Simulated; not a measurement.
# Timings for GaPNH: PBE, CCSDT(Q) and more

GaPNH has 4 atoms, and is taken here as neutral and with spin multiplicity 3, which need not be its ground state. A run at the CCSDT(Q)/cc-pVDZ level (64 basis functions) needed 14 min, on 1 thread of an Intel Xeon at 2.5 GHz.

Neighbour distances: P–N 1.48 Å, Ga–H 1.71 Å. No bond of normal length joins GaH and PN, which come within 2.40 Å. Single points, computed with an electronic-structure code. Settings: unrestricted.

| Method | Basis | Energy (hartree) | Correlation energy (hartree) | Wall time | Hardware | Notes |
| --- | --- | --- | --- | --- | --- | --- |
| PBE | cc-pVDZ (64 functions) | −2320.87299 | – | 15 s | 1 thread, Intel Xeon at 2.5 GHz |  |
| r²SCAN | cc-pVDZ (64 functions) | −2321.30841 | – | 29 s | 1 thread, Intel Xeon at 2.5 GHz |  |
| HF | cc-pVDZ (64 functions) | −2318.85145 | – | 56 s | 1 thread, Intel Xeon at 2.5 GHz |  |
| B3LYP | cc-pVDZ (64 functions) | −2321.44270 | – | 15 s | 1 thread, Intel Xeon at 2.5 GHz |  |
| PBE0 | cc-pVDZ (64 functions) | −2320.92440 | – | 19 s | 1 thread, Intel Xeon at 2.5 GHz |  |
| ωB97M-V | cc-pVDZ (64 functions) | −2321.22944 | – | 37 s | 1 thread, Intel Xeon at 2.5 GHz |  |
| B2PLYP | cc-pVDZ (64 functions) | −2320.77724 | – | 23 s | 1 thread, Intel Xeon at 2.5 GHz | 20 frozen orbitals |
| MP2 | STO-3G (33 functions) | −2292.22674 | −0.09530 | 37 s | 1 thread, Intel Xeon at 2.5 GHz | no frozen orbitals |
| RPA@PBE | cc-pVDZ (64 functions) | −2319.33693 | −0.55757 | 23 s | 1 thread, Intel Xeon at 2.5 GHz | 20 frozen orbitals |
| CCSD(T) | cc-pVDZ (64 functions) | −2319.20417 | −0.35272 | 53 s | 1 thread, Arm Neoverse V1 | 20 frozen orbitals |
| CCSDT(Q) | cc-pVDZ (64 functions) | −2319.20998 | −0.35852 | 14 min | 1 thread, Intel Xeon at 2.5 GHz | 20 frozen orbitals |

No ratio to PBE/cc-pVDZ is drawn for the higher levels, because of different hardware or settings or searches for a lower state. ⟨S²⟩ of the unrestricted determinant reaches 2.97, against 2.00 for a pure spin state. CCSDT(Q)/cc-pVDZ lies 5.81 millihartree below CCSD(T)/cc-pVDZ. The T1 diagnostic reaches 0.090, so coupled cluster is less dependable here than usual. A busy host probably lengthened several of these runs.

The CCSDT(Q)/cc-pVDZ run was launched with `dft run in.yaml --threads 1 --pin off --events-out ev --progress --plain --max-ram 2393MiB`.

Times are wall-clock times, each measured once on a host shared with other jobs, which makes it rough. The program was a development build of December 2026, and later builds may differ in speed. Unless noted, its times include a search for a lower state from other starts. The results hold for the settings shown, and need not be converged.
